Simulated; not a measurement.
# How long does CCSD(T) take for CH9BOSi3?

CH9BOSi3 (SMILES [BH2-]1[O+]=C[SiH2][SiH2][SiH2]1) has 15 atoms, and is taken here as neutral and with spin multiplicity 1. A run at the CCSD(T)/def2-SVP level (141 basis functions) took 61 s, on 2 threads of an Intel Xeon at 2.5 GHz (Skylake/Cascade Lake). Every run below took under five minutes.

Neighbour distances include: Si–Si 2.35 to 2.38 Å, Si–C 1.90 Å, B–Si 2.06 Å, C–O 1.26 Å. Single points, run with an electronic-structure code. Each one ran with 2 threads of an Intel Xeon at 2.5 GHz (Skylake/Cascade Lake).
- MP2 (def2-TZVPP, 345 functions; 18 frozen orbitals): 46 s; energy −1010.36327 hartree, correlation energy −0.88201 hartree
- CCSD(T) (def2-SVP, 141 functions; 18 frozen orbitals): 61 s; energy −1009.83552 hartree, correlation energy −0.82243 hartree

No cost ratio is given, since the runs differ in settings.

Another geometry was used too. Neighbour distances include: Si–Si 2.33 to 2.35 Å, Si–C 1.88 Å, B–Si 2.03 Å, C–O 1.26 Å. Single point, run with an electronic-structure code. Settings: def2-SVP (141 functions); no search from other starts. r²SCAN-D4 took 9.3 s on 2 threads of an Intel Xeon at 2.5 GHz (Skylake/Cascade Lake). Result: energy −1011.49060 hartree, HOMO–LUMO gap 2.39 eV.

The CCSD(T)/def2-SVP run was launched with `dft run input.yaml --threads 2 --pin off --max-ram 5220MiB --events-out events.jsonl --progress --plain --runs-dir runs`.

Times are wall-clock times, each measured once on a shared host, where other jobs can slow it. The times of the program are those of a development build of December 2026. Unless noted, its times include a search for a lower state from other starts. Results belong to these settings; their convergence is not shown here.
